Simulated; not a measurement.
# What r²SCAN and PBE0 cost for CH4AlGeN

CH4AlGeN (SMILES [CH2]1[AlH-]2[NH+]=[Ge]12) has 8 atoms, and is taken here as neutral and with spin multiplicity 3, which need not be its ground state. A run at the PBE0/def2-TZVPD level (207 basis functions) needed 25 s, on 2 threads of an Intel Xeon at 2.5 GHz (Skylake/Cascade Lake). Every run below took under a minute.

Neighbour distances include: Al–Ge 2.77 Å, Ge–N 1.87 Å, Ge–C 2.06 Å, Al–N 1.81 Å. Single point, computed with an electronic-structure code. Settings: def2-TZVPD (207 functions); unrestricted. PBE0 took 25 s on 2 threads of an Intel Xeon at 2.5 GHz (Skylake/Cascade Lake). Result: energy −2414.20175 hartree.

Another geometry was used too. Neighbour distances include: Al–Ge 2.77 Å, Ge–N 1.85 Å, Ge–C 2.08 Å, Al–N 1.82 Å. Single point, computed with an electronic-structure code. Settings: def2-SVP (98 functions); unrestricted; no search from other starts. r²SCAN-D4 took 5.7 s on 2 threads of an Intel Xeon at 2.5 GHz (Skylake/Cascade Lake). Result: energy −2414.15025 hartree.

The PBE0/def2-TZVPD run was launched with `dft run input.yaml --threads 2 --pin off --max-ram 4350MiB --events-out events.jsonl --progress --plain --runs-dir runs`.

Times are wall-clock times, each measured once on a shared host, where other jobs can slow it. The program was a development build of December 2026, and later builds may differ in speed. Unless noted, its times include a search for a lower state from other starts. The results hold for the settings shown, and need not be converged.
